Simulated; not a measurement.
The cost of calculations on C2H5FGa

C2H5FGa (SMILES C[CH2][Ga][F]) has 9 atoms, and is taken here as neutral and with spin multiplicity 2. A run at the CCSD(T)/def2-SVP level (99 basis functions) needed 33 s, on 2 threads of an Arm Neoverse V1.

Neighbour distances: Ga–F 1.81 Å, Ga–C 2.05 Å, C–C 1.52 Å, C–H 1.10 Å. Single points, run with an electronic-structure code. Settings: unrestricted. Each run used 2 threads of an Arm Neoverse V1.

Method   Basis                       Energy (hartree)  Correlation energy (hartree)  Dipole (D)  Wall time  Notes
PBE0     def2-TZVPD (213 functions)  −2103.55911       –                             2.94        11 s       also forces
MP2      def2-TZVPP (211 functions)  −2102.23780       −0.80895                      –           7.5 s      12 frozen orbitals
CCSD(T)  def2-SVP (99 functions)     −2101.67815       −0.71285                      –           33 s       12 frozen orbitals

No ratio to PBE0/def2-TZVPD is drawn for MP2/def2-TZVPP or CCSD(T)/def2-SVP, since the runs differ in settings.

Another geometry was used too. Neighbour distances: Ga–F 1.81 Å, Ga–C 2.33 Å, C–C 1.50 Å, C–H 1.09 Å. Single point, computed with an electronic-structure code. Settings: def2-SVP (99 functions); unrestricted; no search from other starts. r²SCAN-D4 took 3.3 s on 2 threads of an Arm Neoverse V1. Result: energy −2103.43809 hartree.

The CCSD(T)/def2-SVP run was launched with:
    dft run input.yaml --threads 2 --pin off --max-ram 4350MiB --events-out events.jsonl --progress --plain --runs-dir runs

Each time is the wall time of a single run on a host shared with other jobs, which makes it rough. The program was a development build of December 2026, and later builds may differ in speed. Unless noted, its times include a search for a lower state from other starts. Results belong to these settings; their convergence is not shown here.
